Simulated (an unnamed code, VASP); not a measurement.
# Mg2PtPd: results and run times by method

The system is a crystal of composition Mg2PtPd. A relaxation of cell and atoms at the r²SCAN level (4 atoms, 12×12×12 k mesh) finished in 99 s in the unnamed code, on 1 thread of an Arm Neoverse V1.

Starting cell: 4 atoms, space group Fm-3m, edges of 4.493 Å, angles of 60°, 16.03 Å³ per atom. Relaxation of cell and atoms, computed with the unnamed code. Settings: plane waves to 500 eV with PAW; a 12×12×12 k mesh; no spin polarisation. r²SCAN took 99 s on 1 thread of an Arm Neoverse V1. Result: relaxed volume 15.54 Å³/atom, no gap.

The cell is the same as at the start above. Single point, run with VASP 6.6.1. Settings: plane waves to 600 eV with PAW (Mg, Pd, Pt); a 6×6×6 k mesh; no spin polarisation; PBE, with 1 MPI rank on an Intel Xeon Platinum 8488C (Sapphire Rapids). Result: no gap, pressure −0.3 GPa.

A busy host probably lengthened the run of PBE.

The r²SCAN run was launched with `dft run input.yaml --threads 1 --pin off --max-ram 2560MiB --backend cpu --events-out ev --progress --plain --runs-dir out`.

Times are wall-clock times, each measured once on a shared host, where other jobs can slow it. The unnamed code was a development build of December 2026, and later builds may differ in speed. Results belong to these settings; their convergence is not shown here.
